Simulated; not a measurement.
# C2H3SSi: results and run times by method

C2H3SSi has 7 atoms, and is taken here with a charge of −1 and with spin multiplicity 1. A run at the CCSD(T)/def2-TZVPPD level (224 basis functions) finished in 44 s, on 2 threads of an Intel Xeon 6975P-C (Granite Rapids). Every run below took under a minute.

Neighbour distances include: Si–S 2.29 Å, C–S 1.75 Å, Si–C 1.88 Å, C–C 1.33 Å. Single points, run with an electronic-structure code. Settings: def2-TZVPPD (224 functions). Each run used 2 threads of an Intel Xeon 6975P-C (Granite Rapids).
- PBE-D4: 1.9 s; energy −765.34808 hartree
- r²SCAN-D4: 3.8 s; energy −765.65802 hartree
- B3LYP-D4: 4.2 s; energy −765.81026 hartree
- PBE0-D4: 2.7 s; energy −765.40709 hartree, HOMO–LUMO gap 4.44 eV
- ωB97M-V: 7.0 s; energy −765.68088 hartree
- CCSD(T) (12 frozen orbitals): 44 s; energy −764.66209 hartree, correlation energy −0.69562 hartree

With matching settings and hardware, r²SCAN-D4 took about 2.0 times as long as PBE-D4, ωB97M-V about 3.8 times and CCSD(T) about 24 times.

The CCSD(T) run was launched with `dft run in.yaml --threads 2 --pin off --events-out ev --progress --plain --max-ram 4352MiB`.

Times are wall-clock times, each measured once on a host shared with other jobs, which makes it rough. The program was a development build of December 2026, and later builds may differ in speed. Unless noted, its times include a search for a lower state from other starts. The results hold for the settings shown, and need not be converged.
